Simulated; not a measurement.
# What PBE and r²SCAN cost for Sr4OBr6

The system is a periodic cell of composition Sr4OBr6. A run at the r²SCAN level (22 atoms, 3×3×3 k mesh) finished in 70 s, on 1 thread of an Intel Xeon 6975P-C (Granite Rapids). Every run below took under five minutes.

Cell: 22 atoms, space group P6_3mc, edges of 9.909, 9.909 and 7.604 Å, angles of 90°, 90° and 120°, 29.39 Å³ per atom. Single points with forces and stress, computed with an electronic-structure code. Settings: no spin polarisation.
- PBE (plane waves to 420 eV with PAW; 3×3×2 mesh): 40 s on 1 thread of an Arm Neoverse V2; gap 4.32 eV, pressure 0.7 GPa, largest force 0.021 eV/Å
- r²SCAN (plane waves to 500 eV with PAW; 3×3×3 mesh; also populations and field gradients): 70 s on 1 thread of an Intel Xeon 6975P-C (Granite Rapids); gap 5.05 eV, pressure −0.1 GPa, largest force 0.051 eV/Å

No ratio is drawn from the two times, since the runs differ in hardware and settings.

The r²SCAN run was launched with `dft run input.yaml --threads 1 --pin off --max-ram 2560MiB --backend cpu --events-out ev --progress --plain --runs-dir out`.

Times are wall-clock times, each measured once on a host shared with other jobs, which makes it rough. The program was a development build of December 2026, and later builds may differ in speed. Gaps are read on the k mesh, which can miss the band edges. The results hold for the settings shown, and need not be converged.
